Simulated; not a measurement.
The cost of calculations on C2H7MoNO2

C2H7MoNO2 has 13 atoms, and is taken here as neutral and with spin multiplicity 1. A run at the CCSD(T)/def2-SVP level (136 basis functions) took 87 s, on 2 threads of an Arm Neoverse V2. Every run below took under five minutes.

Neighbour distances include: Mo–O 1.68 to 1.86 Å, Mo–N 1.73 Å, Mo–C 2.11 Å, C–O 1.40 Å. Single points, run with an electronic-structure code. Settings: core potential. Hardware for each run: 2 threads of an Arm Neoverse V2.

Method   Basis                       Energy (hartree)  Correlation energy (hartree)  Wall time  Notes
MP2      def2-TZVPP (309 functions)  −353.30961        −1.66300                      17 s       5 frozen orbitals
CCSD(T)  def2-SVP (136 functions)    −352.59569        −1.32577                      87 s       5 frozen orbitals

No ratio is drawn from the two times, since the runs differ in settings.

Another geometry was used too. Neighbour distances include: Mo–O 1.64 to 1.75 Å, Mo–N 1.73 Å, Mo–C 2.16 Å, C–O 1.39 Å. Single point, computed with an electronic-structure code. Settings: def2-SVP (136 functions); no search from other starts; core potential. r²SCAN-D4 took 4.2 s on 2 threads of an Arm Neoverse V2. Result: energy −353.56750 hartree, HOMO–LUMO gap 3.91 eV.

The CCSD(T)/def2-SVP run was launched with:
    dft run input.yaml --threads 2 --pin off --max-ram 6090MiB --events-out events.jsonl --progress --plain --runs-dir runs

Times are wall-clock times, each measured once on a host shared with other jobs, which makes it rough. The program was a development build of December 2026, and later builds may differ in speed. Unless noted, its times include a search for a lower state from other starts. Results belong to these settings; their convergence is not shown here.
